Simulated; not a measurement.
AlBH2SF2 at 2 levels of theory: results, times and hardware

AlBH2SF2 (SMILES B[S][Al]([F])[F]) has 7 atoms, and is taken here as neutral and with spin multiplicity 1. A geometry optimisation at the B3LYP-D4/def2-SVP level (88 basis functions) finished in 68 s, on 2 threads of an Intel Xeon Platinum 8488C (Sapphire Rapids). Every run below took under five minutes.

Neighbour distances at the start: Al–S 2.24 Å, Al–F 1.82 to 1.83 Å, B–S 1.85 Å, B–H 1.19 to 1.22 Å. Geometry optimisations, run with an electronic-structure code. Settings: def2-SVP (88 functions).

Method    Energy (hartree)  Dipole (D)  Wall time  Hardware                                                Notes
PBE-D4    −865.64569        1.84        26 s       2 threads, Intel Xeon Platinum 8375C (Ice Lake)
B3LYP-D4  −866.23280        1.86        68 s       2 threads, Intel Xeon Platinum 8488C (Sapphire Rapids)  unrestricted

No ratio is drawn from the two times, since the runs differ in hardware and settings.

The B3LYP-D4 run was launched with:
    dft run input.yaml --threads 2 --pin off --max-ram 3072MiB --backend cpu --events-out ev --progress --plain --runs-dir out

Each time is the wall time of a single run on a host shared with other jobs, which makes it rough. The times of the program are those of a development build of December 2026. Unless noted, its times include a search for a lower state from other starts. The results hold for the settings shown, and need not be converged.
